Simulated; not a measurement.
# What HF and r²SCAN cost for CH3F3GeS

CH3F3GeS (SMILES [CH3][Ge]([F])([F])[S]F) has 9 atoms, and is taken here as neutral and with spin multiplicity 1. A run at the r²SCAN-D4/def2-SVP level (121 basis functions) finished in 2.7 s, on 2 threads of an Arm Neoverse V1.

Neighbour distances include: Ge–S 2.26 Å, Ge–F 1.76 Å, Ge–C 1.99 Å, S–F 1.65 Å. Single points, computed with an electronic-structure code. Each one ran with 2 threads of an Arm Neoverse V1.

| Method | Basis | Energy (hartree) | HOMO–LUMO gap (eV) | Wall time | Notes |
| --- | --- | --- | --- | --- | --- |
| r²SCAN-D4 | def2-SVP (121 functions) | −2813.86702 | 3.63 | 2.7 s | no search from other starts |
| HF | STO-3G (50 functions) | −2778.22176 | – | 0.32 s |  |

No cost ratio is given, since the runs differ in settings.

The r²SCAN-D4/def2-SVP run was launched with `dft run input.yaml --threads 2 --pin off --max-ram 5220MiB --events-out events.jsonl --progress --plain --runs-dir runs`.

Times are wall-clock times, each measured once on a host shared with other jobs, which makes it rough. The program was a development build of December 2026, and later builds may differ in speed. Unless noted, its times include a search for a lower state from other starts. The results hold for the settings shown, and need not be converged.
